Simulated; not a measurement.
# B2H2O2Cl2F2: results and run times by method

B2H2O2Cl2F2 (SMILES [OH+]=[B-](F)[OH+][B-](F)(Cl)Cl) has 10 atoms, and is taken here as neutral and with spin multiplicity 1. A run at the CCSD(T)/def2-SVP level (130 basis functions) needed 63 s, on 2 threads of an Intel Xeon at 2.5 GHz (Skylake/Cascade Lake). Every run below took under five minutes.

Neighbour distances: B–Cl 1.81 to 1.83 Å, B–F 1.32 to 1.34 Å, B–O 1.32 to 1.65 Å, O–H 0.97 to 0.98 Å. Single points, run with an electronic-structure code. Each run used 2 threads of an Intel Xeon at 2.5 GHz (Skylake/Cascade Lake).

| Method | Basis | Energy (hartree) | Correlation energy (hartree) | Wall time | Notes |
| --- | --- | --- | --- | --- | --- |
| MP2 | def2-TZVPP (298 functions) | −1320.22049 | −1.55245 | 29 s | 16 frozen orbitals |
| CCSD(T) | def2-SVP (130 functions) | −1319.10858 | −1.24000 | 63 s | 16 frozen orbitals |

No ratio is drawn from the two times, since the runs differ in settings.

Another geometry was used too. Neighbour distances: B–Cl 1.78 to 1.80 Å, B–F 1.32 to 1.34 Å, B–O 1.31 to 1.77 Å, O–H 0.97 Å. Single point, computed with an electronic-structure code. Settings: def2-SVP (130 functions); no search from other starts. r²SCAN-D4 took 3.3 s on 2 threads of an Arm Neoverse V1. Result: energy −1320.93187 hartree, HOMO–LUMO gap 8.03 eV.

The CCSD(T)/def2-SVP run was launched with `dft run input.yaml --threads 2 --pin off --max-ram 6090MiB --events-out events.jsonl --progress --plain --runs-dir runs`.

Each time is the wall time of a single run on a shared host, where other jobs can slow it. The program was a development build of December 2026, and later builds may differ in speed. Unless noted, its times include a search for a lower state from other starts. Results belong to these settings; their convergence is not shown here.
